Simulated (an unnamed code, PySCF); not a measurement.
How long does PBE0 take for C6H13F?

C6H13F (SMILES CCCCC(C)F) has 20 atoms, and is taken here as neutral and with spin multiplicity 1. An NMR calculation at the PBE0/pcSseg-1 level (184 basis functions) took 23 s in PySCF, on 1 thread of an AMD EPYC 7B13 (Zen 3).

Neighbour distances: C–F 1.39 Å, C–C 1.52 to 1.53 Å, C–H 1.09 to 1.10 Å. Single points, run with the unnamed code. Each run used 4 threads of an Arm Neoverse V1.

Method     Basis                     Energy (hartree)  Notes
r²SCAN-D4  def2-SVP (163 functions)  −335.87159        no search from other starts
HF         STO-3G (48 functions)     −330.07408

Neighbour distances: C–F 1.39 Å, C–C 1.52 to 1.53 Å, C–H 1.09 to 1.10 Å. NMR calculation with field gradients, run with PySCF 2.14.0 (with in-house routines). Settings: pcSseg-1 (184 functions); density fitting. PBE0 took 23 s on 1 thread of an AMD EPYC 7B13 (Zen 3). Result: mean C shielding 146.6 ppm, mean H shielding 30.16 ppm, HOMO–LUMO gap 10.23 eV.

The r²SCAN-D4/def2-SVP run was launched with:
    dft run input.yaml --threads 4 --pin off --max-ram 7830MiB --events-out events.jsonl --progress --plain --runs-dir runs

Each time is the wall time of a single run on a host shared with other jobs, which makes it rough. The unnamed code was a development build of December 2026. The results hold for the settings shown, and need not be converged.
